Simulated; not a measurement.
# What HF and r²SCAN cost for CH10AlBSi2

CH10AlBSi2 has 15 atoms, and is taken here as neutral and with spin multiplicity 1. A run at the r²SCAN-D4/def2-SVP level (132 basis functions) took 3.6 s, on 2 threads of an Arm Neoverse V2.

Neighbour distances include: Si–Si 2.32 Å, Si–C 1.91 Å, Al–C 2.02 Å, Al–B 2.38 Å. Single points, run with an electronic-structure code. Each one ran with 2 threads of an Arm Neoverse V2.
- r²SCAN-D4 (def2-SVP, 132 functions; no search from other starts): 3.6 s; energy −889.90812 hartree
- HF (STO-3G, 47 functions): 0.26 s; energy −877.82804 hartree

No ratio is drawn from the two times, since the runs differ in settings.

The r²SCAN-D4/def2-SVP run was launched with `dft run input.yaml --threads 2 --pin off --max-ram 4350MiB --events-out events.jsonl --progress --plain --runs-dir runs`.

Times are wall-clock times, each measured once on a shared host, where other jobs can slow it. The times of the program are those of a development build of December 2026. Unless noted, its times include a search for a lower state from other starts. Results belong to these settings; their convergence is not shown here.
